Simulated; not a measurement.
# The cost of calculations on Na8Ta8SbO23

The system is a supercell of composition Na8Ta8SbO23 with a charge of −1 per cell. A run at the HSE06 level (40 atoms, 1×1×1 shifted k mesh) took 78 s, on 7 threads of an Arm Neoverse V2. Every run below took under five minutes.

Starting cell: 40 atoms, edges of 7.890 Å, angles of 90°, 12.28 Å³ per atom. Relaxation of the atoms, computed with an electronic-structure code. Further output: populations. Settings: plane waves to 420 eV with PAW; a 1×1×1 shifted k mesh; no spin polarisation; symmetry off. PBEsol took 1.7 min on 7 threads of an Arm Neoverse V2. Result: gap 1.19 eV.

Cell: 40 atoms, edges of 7.890 Å, angles of 90°, 12.28 Å³ per atom. Its atoms' positions may differ from those above. Single point with forces, populations and analysis of states, run with an electronic-structure code. Settings: plane waves to 420 eV with PAW; a 1×1×1 shifted k mesh; no spin polarisation; symmetry off. HSE06 took 78 s on 7 threads of an Arm Neoverse V2. Result: gap 2.03 eV, largest force 0.420 eV/Å.

The HSE06 run was launched with `dft run in.yaml --threads 7 --pin off --max-ram 13300MiB --runs-dir r --events-out ev --progress --plain`.

Each time is the wall time of a single run on a host shared with other jobs, which makes it rough. The program was a development build of December 2026, and later builds may differ in speed. Gaps lie between the cell's highest filled and lowest empty level on the k mesh. The 1×1×1 mesh is coarse, and a denser one would cost more. Results belong to these settings; their convergence is not shown here.
